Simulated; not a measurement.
# CH3F2Si at 6 levels of theory: results, times and hardware

CH3F2Si (SMILES F[CH-][SiH2]F) has 7 atoms, and is taken here with a charge of −1 and with spin multiplicity 1. A run at the CCSD(T)/def2-TZVPPD level (216 basis functions) needed 99 s, on 2 threads of an Arm Neoverse V2. Every run below took under five minutes.

Neighbour distances include: Si–F 1.67 Å, Si–C 1.76 Å, C–F 1.42 Å, Si–H 1.50 Å. Single points, run with an electronic-structure code. Settings: def2-TZVPPD (216 functions). Hardware for each run: 2 threads of an Arm Neoverse V2.
- PBE-D4: 2.1 s; energy −528.85868 hartree
- r²SCAN-D4: 4.1 s; energy −529.11160 hartree
- B3LYP-D4: 3.5 s; energy −529.28126 hartree
- PBE0-D4: 2.8 s; energy −528.88425 hartree, HOMO–LUMO gap 4.08 eV
- ωB97M-V: 9.5 s; energy −529.15567 hartree
- CCSD(T) (8 frozen orbitals): 99 s; energy −528.41678 hartree, correlation energy −0.86799 hartree

With matching settings and hardware, r²SCAN-D4 took about 1.9 times as long as PBE-D4, ωB97M-V about 4.5 times and CCSD(T) about 47 times. The highest filled level lies above zero in at least one run, where the extra charge is then held only by the finite basis.

The CCSD(T) run was launched with `dft run in.yaml --threads 2 --pin off --events-out ev --progress --plain --max-ram 4352MiB`.

Each time is the wall time of a single run on a host shared with other jobs, which makes it rough. The program was a development build of December 2026, and later builds may differ in speed. Unless noted, its times include a search for a lower state from other starts. Results belong to these settings; their convergence is not shown here.
